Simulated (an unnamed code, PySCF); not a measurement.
# How long does B3LYP take for C3H3?

C3H3 has 6 atoms, and is taken here with a charge of −1 and with spin multiplicity 3, which need not be its ground state. A run at the B3LYP-D3(BJ)/ma-def2-TZVP level (123 basis functions) needed 4.9 s in PySCF, on 1 thread of an Intel Xeon at 2.6 GHz.

Neighbour distances: C–C 1.28 to 1.58 Å, C–H 1.08 to 1.10 Å. Single points, run with PySCF 2.14.0 (with in-house routines). Settings: ma-def2-TZVP (123 functions); unrestricted; density fitting. Hardware for each run: 1 thread of an Intel Xeon at 2.6 GHz.
- B3LYP-D3(BJ): 4.9 s; energy −115.95272 hartree
- PBE0-D3(BJ): 4.8 s; energy −115.80075 hartree
- TPSSh-D3(BJ): 12 s; energy −115.95953 hartree

No ratio to B3LYP-D3(BJ) is drawn for TPSSh-D3(BJ), since the runs differ in settings. The highest filled level lies above zero in at least one run, where the extra charge is then held only by the finite basis.

Another geometry was used too. Neighbour distances: C–C 1.33 to 1.58 Å, C–H 1.09 to 1.11 Å. Single point, run with the unnamed code. Settings: def2-SVPD (84 functions); unrestricted; no search from other starts. r²SCAN-D4 result: energy −115.70419 hartree.

The r²SCAN-D4/def2-SVPD run was launched with `dft run input.yaml --threads 2 --pin off --max-ram 4350MiB --events-out events.jsonl --progress --plain --runs-dir runs`.

Times are wall-clock times, each measured once on a host shared with other jobs, which makes it rough. The results hold for the settings shown, and need not be converged.
